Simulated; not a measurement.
# What HF and r²SCAN cost for C4H6F2O3

C4H6F2O3 (SMILES FCC1OCOC(F)O1) has 15 atoms, and is taken here as neutral and with spin multiplicity 1. A run at the r²SCAN-D4/def2-SVP level (156 basis functions) needed 2.1 s, on 4 threads of an Arm Neoverse V2. Every run below took under ten seconds.

Neighbour distances: C–F 1.37 to 1.39 Å, C–O 1.37 to 1.42 Å, C–C 1.53 Å, C–H 1.09 to 1.10 Å. Single points, computed with an electronic-structure code. Each one ran with 4 threads of an Arm Neoverse V2.
- r²SCAN-D4 (def2-SVP, 156 functions; no search from other starts): 2.1 s; energy −580.64480 hartree
- HF (STO-3G, 51 functions): 0.22 s; energy −570.73658 hartree

No cost ratio is given, since the runs differ in settings.

The r²SCAN-D4/def2-SVP run was launched with `dft run input.yaml --threads 4 --pin off --max-ram 7830MiB --events-out events.jsonl --progress --plain --runs-dir runs`.

Times are wall-clock times, each measured once on a host shared with other jobs, which makes it rough. The program was a development build of December 2026, and later builds may differ in speed. Unless noted, its times include a search for a lower state from other starts. Results belong to these settings; their convergence is not shown here.
